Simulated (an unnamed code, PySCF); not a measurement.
# How long does CCSD(T) take for C6H11F?

C6H11F (SMILES FC1CCCCC1) has 18 atoms, and is taken here as neutral and with spin multiplicity 1. A run at the CCSD(T)/def2-TZVPP level (371 basis functions) took 19 s in the unnamed code, on one NVIDIA H100 GPU and 2 threads of an AMD EPYC 7R13 (Zen 3).

Neighbour distances: C–F 1.40 Å, C–C 1.51 to 1.52 Å, C–H 1.09 to 1.10 Å. Single points, computed with the unnamed code. Each one ran with one NVIDIA H100 GPU and 2 threads of an AMD EPYC 7R13 (Zen 3).

| Method | Basis | Energy (hartree) | Correlation energy (hartree) | HOMO–LUMO gap (eV) | Dipole (D) | Wall time | Notes |
| --- | --- | --- | --- | --- | --- | --- | --- |
| LDA | def2-TZVPP (371 functions) | −332.39871 | – | 7.22 | – | 4.8 s |  |
| BLYP-D4 | def2-TZVPP (371 functions) | −335.12874 | – | 7.20 | – | 6.0 s |  |
| B97M-V | def2-TZVPP (371 functions) | −335.22371 | – | 7.86 | – | 10 s |  |
| r²SCAN-D4 | def2-TZVPP (371 functions) | −335.06502 | – | 8.27 | 1.72 | 9.0 s | also forces |
| HSE06-D4 | def2-TZVPP (371 functions) | −334.85910 | – | 8.72 | – | 7.0 s |  |
| LC-ωPBE | def2-TZVPP (371 functions) | −335.05574 | – | 14.28 | – | 6.5 s |  |
| PBE0-D4 | def2-TZVPP (371 functions) | −334.87899 | – | 9.49 | – | 9.0 s |  |
| B2PLYP | def2-TZVPP (371 functions) | −334.96876 | – | – | – | 7.0 s | 7 frozen orbitals |
| MP2 | def2-QZVPP (729 functions) | −334.57422 | −1.36536 | – | – | 14 s | 7 frozen orbitals |
| RPA@PBE | def2-TZVPP (371 functions) | −335.20589 | −2.08121 | – | – | 6.5 s | 7 frozen orbitals |
| CCSD(T) | def2-TZVPP (371 functions) | −334.58013 | −1.38605 | – | – | 19 s | 7 frozen orbitals |

No ratio to LDA/def2-TZVPP is drawn for the higher levels, because of different settings or a GPU on a shared host.

Neighbour distances: C–F 1.40 Å, C–C 1.51 to 1.52 Å, C–H 1.09 to 1.10 Å. NMR calculations, computed with PySCF 2.14.0 (with in-house routines). Settings: pcSseg-2 (406 functions); density fitting. Each one ran with 2 threads of an Intel Xeon 6975P-C (Granite Rapids).

| Method | Mean C shielding (ppm) | Mean H shielding (ppm) | HOMO–LUMO gap (eV) |
| --- | --- | --- | --- |
| KT3 | 141.5 | 29.62 | 6.86 |
| B97-2 | 144.8 | 29.74 | 8.78 |

The CCSD(T)/def2-TZVPP run was launched with `dft run in.yaml --threads 2 --pin off --events-out ev --progress --plain --max-ram 32768MiB --backend cuda --devices 0, --max-vram 18GiB`.

Each time is the wall time of a single run on a shared host, where other jobs can slow it. Other jobs may have used the GPU too. The times of the unnamed code are those of a development build of December 2026. Unless noted, its times include a search for a lower state from other starts. The results hold for the settings shown, and need not be converged.
